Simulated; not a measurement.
# The cost of calculations on CH6N2OSi2

CH6N2OSi2 (SMILES N#C[SiH](O)N[SiH3]) has 12 atoms, and is taken here as neutral and with spin multiplicity 1. A run at the CCSD(T)/def2-SVP level (122 basis functions) finished in 20 s, on 2 threads of an Arm Neoverse V2.

Neighbour distances include: Si–O 1.66 Å, Si–N 1.72 to 1.76 Å, Si–C 1.87 Å, C–N 1.16 Å. Single points, computed with an electronic-structure code. Hardware for each run: 2 threads of an Arm Neoverse V2.
- PBE0 (def2-SVPD, 179 functions; also forces): 8.1 s; energy −804.67375 hartree, HOMO–LUMO gap 7.44 eV, dipole 5.27 D
- MP2 (def2-TZVPP, 292 functions; 14 frozen orbitals): 11 s; energy −804.25221 hartree, correlation energy −1.02789 hartree
- CCSD(T) (def2-SVP, 122 functions; 14 frozen orbitals): 20 s; energy −803.63147 hartree, correlation energy −0.89757 hartree

No ratio to PBE0/def2-SVPD is drawn for MP2/def2-TZVPP or CCSD(T)/def2-SVP, since the runs differ in settings.

Another geometry was used too. Neighbour distances include: Si–O 1.62 Å, Si–N 1.73 to 1.74 Å, Si–C 1.87 Å, C–N 1.15 Å. Single point, run with an electronic-structure code. Settings: def2-SVP (122 functions); no search from other starts. r²SCAN-D4 took 2.9 s on 2 threads of an Arm Neoverse V2. Result: energy −804.97453 hartree, HOMO–LUMO gap 5.58 eV.

The CCSD(T)/def2-SVP run was launched with `dft run input.yaml --threads 2 --pin off --max-ram 5220MiB --events-out events.jsonl --progress --plain --runs-dir runs`.

Times are wall-clock times, each measured once on a shared host, where other jobs can slow it. The program was a development build of December 2026, and later builds may differ in speed. Unless noted, its times include a search for a lower state from other starts. The results hold for the settings shown, and need not be converged.
